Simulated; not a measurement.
# The cost of calculations on Cd8Te3Se5

The system is a crystal of composition Cd8Te3Se5. A run at the r²SCAN level (16 atoms, 6×6×6 k mesh) needed 3.2 min, on 4 threads of an Intel Xeon at 2.7 GHz.

Cell: 16 atoms, space group P3m1, edges of 7.208, 8.815 and 8.815 Å, angles of 120°, 90° and 90°, 30.31 Å³ per atom. Single points with forces, stress and bands on a path, run with an electronic-structure code. Settings: a 6×6×6 k mesh; no spin polarisation. Hardware for each run: 4 threads of an Intel Xeon at 2.7 GHz.
- PBEsol (plane waves to 420 eV with PAW): 4.9 min; gap 0.26 eV, pressure 0.0 GPa, largest force 0.001 eV/Å
- r²SCAN (plane waves to 500 eV with PAW): 3.2 min; gap 0.84 eV, pressure 1.4 GPa, largest force 0.022 eV/Å

No cost ratio is given, since the runs differ in settings.

The r²SCAN run was launched with `dft run input.yaml --threads 4 --pin off --max-ram 10240MiB --backend cpu --events-out ev --progress --plain --runs-dir out`.

Each time is the wall time of a single run on a host shared with other jobs, which makes it rough. The times of the program are those of a development build of December 2026. Gaps are read on the k mesh, which can miss the band edges. The results hold for the settings shown, and need not be converged.
